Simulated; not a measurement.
# The cost of calculations on CH2FN

CH2FN (SMILES N=CF) has 5 atoms, and is taken here as neutral and with spin multiplicity 3, which need not be its ground state. A run at the full CI/STO-3G level (17 basis functions) needed 26 s, on 1 thread of an Arm Neoverse V2.

Neighbour distances: C–F 1.33 Å, C–N 1.24 Å, N–H 1.02 Å, C–H 1.09 Å. Single points, run with an electronic-structure code. Settings: STO-3G (17 functions); unrestricted. Each run used 1 thread of an Arm Neoverse V2.

| Method | Energy (hartree) | Correlation energy (hartree) | Wall time | Notes |
| --- | --- | --- | --- | --- |
| BLYP | −190.91346 | – | 2.9 s |  |
| PBE | −190.78240 | – | 3.3 s |  |
| r²SCAN | −190.93125 | – | 10 s |  |
| HF | −190.12596 | – | 0.16 s |  |
| B3LYP | −190.98229 | – | 3.6 s |  |
| HSE06 | −190.81226 | – | 3.9 s |  |
| ωB97M-V | −190.98461 | – | 50 s |  |
| B2PLYP | −190.73402 | – | 2.0 s | 3 frozen orbitals |
| MP2 | −190.20374 | −0.07779 | 0.14 s | 3 frozen orbitals |
| RPA@PBE | −190.31497 | −0.22614 | 4.5 s | 3 frozen orbitals |
| CCSD(T) | −190.23700 | −0.11104 | 0.30 s | 3 frozen orbitals |
| CCSDT | −190.23778 | −0.11182 | 1.1 s | 3 frozen orbitals |
| CCSDT(Q) | −190.23778 | −0.11182 | 1.5 s | 3 frozen orbitals |
| CCSDTQ | −190.23775 | −0.11180 | 93 s | 3 frozen orbitals |
| full CI | −190.23772 | – | 26 s | 3 frozen orbitals |

No ratio to PBE is drawn for the higher levels, because of different settings or searches for a lower state. CCSDTQ lies 0.75 millihartree below CCSD(T).

The full CI run was launched with `dft run input.yaml --threads 1 --pin off --max-ram 2610MiB --events-out events.jsonl --progress --plain --runs-dir runs`.

Each time is the wall time of a single run on a host shared with other jobs, which makes it rough. The program was a development build of December 2026, and later builds may differ in speed. Unless noted, its times include a search for a lower state from other starts. The results hold for the settings shown, and need not be converged.
